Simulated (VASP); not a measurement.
# GaP: results and run times by method

The system is a crystal of composition GaP. A run at the r²SCAN level (2 atoms, 16×16×16 k mesh) took 14 min in VASP, with 1 MPI rank on an AMD EPYC 7R13 (Zen 3).

Cell: 2 atoms, space group I-4m2, edges of 3.608 Å, angles of 97.7°, 97.7° and 137°, 14.91 Å³ per atom. Single point with forces and stress, run with VASP 6.6.1. Settings: plane waves to 500 eV with PAW (Ga_d, P); a 16×16×16 k mesh; no spin polarisation. PBE took 4.4 min with 1 MPI rank on an AMD EPYC 7R13 (Zen 3). Result: no gap, pressure 12.0 GPa.

Another cell: 2 atoms, space group I-4m2, edges of 3.503 Å, angles of 97.8°, 97.8° and 136.9°, 13.66 Å³ per atom. Single point with forces and stress, run with VASP 6.6.1. Settings: plane waves to 520 eV with PAW (Ga_d, P); a 16×16×16 k mesh; no spin polarisation. r²SCAN took 14 min with 1 MPI rank on an AMD EPYC 7R13 (Zen 3). Result: no gap, pressure 23.9 GPa.

The time of r²SCAN includes a first step with PBE, which took 1.8 min.

Each step of the r²SCAN run was launched with `mpirun -np 1 vasp_std > vasp.out`.

Times are wall-clock times, each measured once on a shared host, where other jobs can slow it. Results belong to these settings; their convergence is not shown here.
